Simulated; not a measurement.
# How long does CCSDT(Q) take for Al2F?

Al2F has 3 atoms, and is taken here with a charge of +1 and with spin multiplicity 3, which need not be its ground state. A run at the CCSDT(Q)/cc-pVTZ level (98 basis functions) took 19 s, on one NVIDIA H100 GPU and 2 threads of an AMD EPYC 7R13 (Zen 3). Every run below took under a minute.

Neighbour distances: Al–Al 2.34 Å, Al–F 1.65 Å. Single points, run with an electronic-structure code.

| Method | Basis | Energy (hartree) | Correlation energy (hartree) | Wall time | Hardware | Notes |
| --- | --- | --- | --- | --- | --- | --- |
| PBE | cc-pVTZ (98 functions) | −584.10163 | – | 1.5 s | 1 × NVIDIA H100 + 2 threads, AMD EPYC 7R13 (Zen 3) | unrestricted |
| r²SCAN | cc-pVTZ (98 functions) | −584.37397 | – | 1.8 s | 1 × NVIDIA H100 + 2 threads, AMD EPYC 7R13 (Zen 3) | unrestricted |
| HF | cc-pVTZ (98 functions) | −583.09165 | – | 2.7 s | 1 thread, AMD EPYC 7R13 (Zen 3) | unrestricted |
| B3LYP | cc-pVTZ (98 functions) | −584.50335 | – | 1.5 s | 1 × NVIDIA H100 + 2 threads, AMD EPYC 7R13 (Zen 3) | unrestricted |
| PBE0 | cc-pVTZ (98 functions) | −584.14394 | – | 1.4 s | 1 × NVIDIA H100 + 2 threads, AMD EPYC 7R13 (Zen 3) | unrestricted |
| ωB97M-V | cc-pVTZ (98 functions) | −584.40974 | – | 2.1 s | 1 × NVIDIA H100 + 2 threads, AMD EPYC 7R13 (Zen 3) | unrestricted |
| B2PLYP | cc-pVTZ (98 functions) | −584.18491 | – | 1.8 s | 1 × NVIDIA H100 + 2 threads, AMD EPYC 7R13 (Zen 3) | 11 frozen orbitals; unrestricted |
| MP2 | cc-pVDZ (50 functions) | −583.28383 | −0.25331 | 15 s | 1 thread, Intel Xeon at 2.5 GHz | 11 frozen orbitals; restricted open-shell; also forces |
| RPA@PBE | cc-pVTZ (98 functions) | −583.61343 | −0.55651 | 1.9 s | 1 × NVIDIA H100 + 2 threads, AMD EPYC 7R13 (Zen 3) | 11 frozen orbitals; unrestricted |
| CCSD(T) | cc-pVTZ (98 functions) | −583.44646 | −0.35479 | 6.5 s | 1 × NVIDIA H100 + 2 threads, AMD EPYC 7R13 (Zen 3) | 11 frozen orbitals; unrestricted |
| CCSD(T) | def2-QZVPP (197 functions) | −583.49251 | −0.38205 | 33 s | 4 threads, Arm Neoverse V2 | 11 frozen orbitals; unrestricted |
| CCSDT(Q) | cc-pVTZ (98 functions) | −583.44785 | −0.35618 | 19 s | 1 × NVIDIA H100 + 2 threads, AMD EPYC 7R13 (Zen 3) | 11 frozen orbitals; unrestricted |

No ratio to PBE/cc-pVTZ is drawn for the higher levels, because of different hardware or settings or searches for a lower state. CCSDT(Q)/cc-pVTZ lies 1.39 millihartree below CCSD(T)/cc-pVTZ. A busy host probably lengthened the run of MP2/cc-pVDZ.

The CCSDT(Q)/cc-pVTZ run was launched with `dft run in.yaml --threads 2 --pin off --events-out ev --progress --plain --max-ram 15360MiB --backend cuda --devices 0, --max-vram 18GiB`.

Times are wall-clock times, each measured once on a shared host, where other jobs can slow it. Other jobs may have used the GPU too. The times of the program are those of a development build of December 2026. Unless noted, its times include a search for a lower state from other starts. The results hold for the settings shown, and need not be converged.
